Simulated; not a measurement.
# The cost of calculations on CdIn15P15

The system is a supercell of composition CdIn15P15 with a charge of +1 per cell. A run at the HSE06 level (31 atoms, 1×1×1 shifted k mesh) needed 65 s, on 8 threads of an Intel Xeon 6975P-C (Granite Rapids), building on an earlier run. Every run below took under five minutes.

Cell: 31 atoms, edges of 10.233 Å, angles of 109.5°, 26.61 Å³ per atom. Single points with forces, run with an electronic-structure code. Settings: a 1×1×1 shifted k mesh; spin-polarised; total moment held. Each one ran with 8 threads of an Intel Xeon 6975P-C (Granite Rapids).

| Method | Basis | Gap (eV) | Largest force (eV/Å) | Net moment (μB) | Wall time | Notes |
| --- | --- | --- | --- | --- | --- | --- |
| LDA | PAW (an earlier set), 420 eV | 0.24 | 0.248 | 1.00 | 5.7 s |  |
| PBE | PAW (an earlier set), 550 eV | 0.38 | 0.013 | 1.00 | 7.4 s |  |
| r²SCAN | PAW (an earlier set), 500 eV | 0.62 | 0.114 | 1.00 | 11 s |  |
| HSE06 | PAW (an earlier set), 420 eV | – | 0.195 | – | 65 s | started from an earlier run; also populations, field gradients and analysis of states |

No ratio to PBE is drawn for r²SCAN or HSE06, since the runs differ in settings. At one k point in this cell, the results of HSE06 may be off.

The HSE06 run was launched with `dft run input.yaml --threads 8 --pin off --max-ram 18841MiB --backend cpu --events-out ev --progress --plain --runs-dir out`.

Times are wall-clock times, each measured once on a host shared with other jobs, which makes it rough. The program was a development build of December 2026, and later builds may differ in speed. With spin, its times can include a search for a lower state. Gaps lie between the cell's highest filled and lowest empty level on the k mesh. The 1×1×1 mesh is coarse, and a denser one would cost more. The results hold for the settings shown, and need not be converged.
